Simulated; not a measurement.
# What r²SCAN and CCSD(T) cost for C5H2N2OS

C5H2N2OS (SMILES N#Cc1cnc(C=O)s1) has 11 atoms, and is taken here as neutral and with spin multiplicity 1. A run at the CCSD(T)/def2-SVP level (140 basis functions) took 63 s, on 2 threads of an Arm Neoverse V2. Every run below took under five minutes.

Neighbour distances include: C–S 1.74 to 1.75 Å, C–O 1.21 Å, C–N 1.16 to 1.35 Å, C–C 1.39 to 1.48 Å. Single points, computed with an electronic-structure code. Each one ran with 2 threads of an Arm Neoverse V2.
- MP2 (def2-TZVPP, 318 functions; 13 frozen orbitals): 21 s; energy −773.45764 hartree, correlation energy −1.54962 hartree
- CCSD(T) (def2-SVP, 140 functions; 13 frozen orbitals): 63 s; energy −772.67789 hartree, correlation energy −1.34304 hartree

No ratio is drawn from the two times, since the runs differ in settings.

Another geometry was used too. Neighbour distances include: C–S 1.72 to 1.75 Å, C–O 1.20 Å, C–N 1.15 to 1.33 Å, C–C 1.39 to 1.45 Å. Single point, run with an electronic-structure code. Settings: def2-SVP (140 functions); no search from other starts. r²SCAN-D4 took 3.3 s on 2 threads of an Arm Neoverse V2. Result: energy −773.98201 hartree, HOMO–LUMO gap 2.91 eV.

The CCSD(T)/def2-SVP run was launched with `dft run input.yaml --threads 2 --pin off --max-ram 5220MiB --events-out events.jsonl --progress --plain --runs-dir runs`.

Each time is the wall time of a single run on a host shared with other jobs, which makes it rough. The program was a development build of December 2026, and later builds may differ in speed. Unless noted, its times include a search for a lower state from other starts. The results hold for the settings shown, and need not be converged.
